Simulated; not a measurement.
# C2H12Si4 at 2 levels of theory: results, times and hardware

C2H12Si4 (SMILES C=C[SiH]([SiH3])[SiH2][SiH3]) has 18 atoms, and is taken here as neutral and with spin multiplicity 1. A run at the r²SCAN-D4/def2-SVP level (160 basis functions) took 2.5 s, on 4 threads of an Arm Neoverse V1. Every run below took under ten seconds.

Neighbour distances include: Si–Si 2.31 to 2.34 Å, Si–C 1.89 Å, C–C 1.32 Å, Si–H 1.46 to 1.48 Å. Single points, computed with an electronic-structure code. Each one ran with 4 threads of an Arm Neoverse V1.
- r²SCAN-D4 (def2-SVP, 160 functions; no search from other starts): 2.5 s; energy −1240.78075 hartree
- HF (STO-3G, 58 functions): 0.24 s; energy −1224.21878 hartree

No ratio is drawn from the two times, since the runs differ in settings.

The r²SCAN-D4/def2-SVP run was launched with `dft run input.yaml --threads 4 --pin off --max-ram 7830MiB --events-out events.jsonl --progress --plain --runs-dir runs`.

Times are wall-clock times, each measured once on a host shared with other jobs, which makes it rough. The times of the program are those of a development build of December 2026. Unless noted, its times include a search for a lower state from other starts. Results belong to these settings; their convergence is not shown here.
